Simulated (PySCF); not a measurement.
# C6H9F3Si2 at 2 levels of theory: results, times and hardware

C6H9F3Si2 (SMILES FC(F)(F)CC1=C[SiH2]C=C[SiH2]1) has 20 atoms, and is taken here as neutral and with spin multiplicity 1. An NMR calculation at the PBE0/pcSseg-1 level (246 basis functions) finished in 66 s in PySCF, on 1 thread of an Arm Neoverse V2. Every run below took under five minutes.

Neighbour distances include: Si–C 1.87 to 1.89 Å, C–F 1.33 to 1.34 Å, C–C 1.35 to 1.51 Å, Si–H 1.49 to 1.50 Å. NMR calculations, run with PySCF 2.14.0 (with in-house routines). Settings: density fitting. Each one ran with 1 thread of an Arm Neoverse V2.

| Method | Basis | Mean C shielding (ppm) | Mean H shielding (ppm) | HOMO–LUMO gap (eV) | Wall time | Notes |
| --- | --- | --- | --- | --- | --- | --- |
| PBE | pcSseg-2 (536 functions) | 40.7 | 25.91 | 4.62 | 4.2 min |  |
| PBE0 | pcSseg-1 (246 functions) | 50.1 | 26.10 | 6.70 | 66 s | continuum solvent, chloroform |

No cost ratio is given, since the runs differ in settings.

Times are wall-clock times, each measured once on a host shared with other jobs, which makes it rough. Results belong to these settings; their convergence is not shown here.
